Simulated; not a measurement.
# C5H10NS at 3 levels of theory: results, times and hardware

C5H10NS (SMILES CC(=S)C1C[NH2+]C1) has 17 atoms, and is taken here with a charge of +1 and with spin multiplicity 1. A run at the CCSD(T)/def2-SVP level (152 basis functions) took 42 s, on 4 threads of an Arm Neoverse V1. Every run below took under a minute.

Neighbour distances include: C–S 1.64 Å, C–N 1.52 Å, C–C 1.49 to 1.55 Å, N–H 1.03 to 1.04 Å. Single points, computed with an electronic-structure code. Hardware for each run: 4 threads of an Arm Neoverse V1.
- MP2 (def2-TZVPP, 368 functions; 11 frozen orbitals): 16 s; energy −648.19249 hartree, correlation energy −1.21375 hartree
- CCSD(T) (def2-SVP, 152 functions; 11 frozen orbitals): 42 s; energy −647.66551 hartree, correlation energy −1.09834 hartree

No cost ratio is given, since the runs differ in settings.

Another geometry was used too. Neighbour distances include: C–S 1.64 Å, C–N 1.49 Å, C–C 1.47 to 1.54 Å, N–H 1.02 to 1.06 Å. Single point, run with an electronic-structure code. Settings: def2-SVP (152 functions); no search from other starts. r²SCAN-D4 took 2.5 s on 4 threads of an Arm Neoverse V1. Result: energy −648.72703 hartree.

The CCSD(T)/def2-SVP run was launched with `dft run input.yaml --threads 4 --pin off --max-ram 7830MiB --events-out events.jsonl --progress --plain --runs-dir runs`.

Each time is the wall time of a single run on a shared host, where other jobs can slow it. The program was a development build of December 2026, and later builds may differ in speed. Unless noted, its times include a search for a lower state from other starts. The results hold for the settings shown, and need not be converged.
